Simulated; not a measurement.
# How long does r²SCAN take for CH3B2Cl?

CH3B2Cl (SMILES B1[CH-]B[Cl+]1) has 7 atoms, and is taken here as neutral and with spin multiplicity 1. A run at the r²SCAN-D4/def2-SVP level (75 basis functions) finished in 3.9 s, on 1 thread of an Intel Xeon at 2.5 GHz (Skylake/Cascade Lake). Every run below took under ten seconds.

Neighbour distances: B–Cl 1.91 Å, B–C 1.47 Å, C–H 1.08 Å, B–H 1.16 Å. Single points, computed with an electronic-structure code. Each run used 1 thread of an Intel Xeon at 2.5 GHz (Skylake/Cascade Lake).
- r²SCAN-D4 (def2-SVP, 75 functions; no search from other starts): 3.9 s; energy −549.48377 hartree
- HF (STO-3G, 27 functions): 0.58 s; energy −542.43524 hartree

No cost ratio is given, since the runs differ in settings.

The r²SCAN-D4/def2-SVP run was launched with `dft run input.yaml --threads 1 --pin off --max-ram 2610MiB --events-out events.jsonl --progress --plain --runs-dir runs`.

Times are wall-clock times, each measured once on a host shared with other jobs, which makes it rough. The program was a development build of December 2026, and later builds may differ in speed. Unless noted, its times include a search for a lower state from other starts. Results belong to these settings; their convergence is not shown here.
